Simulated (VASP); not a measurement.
# What PBE and r²SCAN cost for SrCo2Pt3

The system is a crystal of composition SrCo2Pt3. A run at the r²SCAN level (6 atoms, 7×7×9 k mesh) took 20 min in VASP, with 1 MPI rank on an AMD EPYC (Zen 5).

Cell: 6 atoms, space group P6/mmm, edges of 5.551, 5.551 and 3.817 Å, angles of 90°, 90° and 120°, 16.97 Å³ per atom. Single point with forces and stress, run with VASP 6.6.1. Settings: plane waves to 600 eV with PAW (Co, Pt, Sr_sv); a 4×4×5 k mesh; no spin polarisation. PBE took 97 s with 1 MPI rank on an Intel Xeon Platinum 8488C (Sapphire Rapids). Result: no gap, pressure 3.3 GPa.

A busy host probably lengthened the run of PBE.

Another cell: 6 atoms, space group P6/mmm, edges of 5.613, 5.613 and 3.859 Å, angles of 90°, 90° and 120°, 17.55 Å³ per atom. Single point with forces, stress and fields on a grid, computed with VASP 6.6.1. Settings: plane waves to 660 eV with PAW (Co, Pt, Sr_sv); a 7×7×9 k mesh; no spin polarisation. r²SCAN took 20 min with 1 MPI rank on an AMD EPYC (Zen 5). Result: no gap, pressure −5.3 GPa.

The time of r²SCAN includes a first step with PBE, which took 5.3 min.

Each step of the r²SCAN run was launched with `mpirun -np 1 vasp_std > vasp.out`.

Each time is the wall time of a single run on a host shared with other jobs, which makes it rough. Results belong to these settings; their convergence is not shown here.
